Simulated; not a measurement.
What PBE and RPA@PBE cost for Mn2Cu2

Mn2Cu2 has 4 atoms, and is taken here as neutral and with spin multiplicity 9, which need not be its ground state. A run at the RPA@PBE/def2-TZVP level (180 basis functions) needed 25 s, on 4 threads of an Intel Xeon at 2.5 GHz, building on an earlier run. Every run below took under five minutes.

Neighbour distances: Mn–Cu 2.43 Å, Mn–Mn 2.51 Å. Single points, computed with an electronic-structure code. Settings: unrestricted; no search from other starts. Hardware for each run: 4 threads of an Intel Xeon at 2.5 GHz.

Method     Basis                      Energy (hartree)  Correlation energy (hartree)  Dipole (D)  Wall time  Notes
PBE-D4     def2-TZVP (180 functions)  −5582.12801       –                             –           24 s       started from an earlier run
revPBE-D4  def2-TZVP (180 functions)  −5582.68341       –                             –           21 s       started from an earlier run
r²SCAN-D4  def2-TZVP (180 functions)  −5582.99379       –                             0.01        32 s       started from an earlier run; also forces
HF         6-31G (108 functions)      −5576.55938       –                             –           21 s
B3LYP-D4   6-31G (108 functions)      −5582.21022       –                             –           15 s
LC-ωPBE    def2-TZVP (180 functions)  −5582.19077       –                             –           35 s       started from an earlier run
PBE0-D4    def2-TZVP (180 functions)  −5582.12359       –                             –           30 s       started from an earlier run
MP2        def2-TZVP (180 functions)  −5579.05394       −1.61407                      –           77 s       28 frozen orbitals; started from an earlier run
RPA@PBE    def2-TZVP (180 functions)  −5579.50973       −2.38826                      –           25 s       28 frozen orbitals; started from an earlier run

With matching settings and hardware, B3LYP-D4/6-31G took about 0.71 times as long as HF/6-31G. A ratio under one can come from fewer iterations or a quieter host. No ratio to HF/6-31G is drawn for the other higher levels, since the runs differ in settings. ⟨S²⟩ of the unrestricted determinant reaches 22.01, against 20.00 for a pure spin state.

The RPA@PBE/def2-TZVP run was launched with:
    dft run in.yaml --threads 4 --pin off --events-out ev --progress --plain --max-ram 4787MiB

Each time is the wall time of a single run on a host shared with other jobs, which makes it rough. The times of the program are those of a development build of December 2026. Results belong to these settings; their convergence is not shown here.
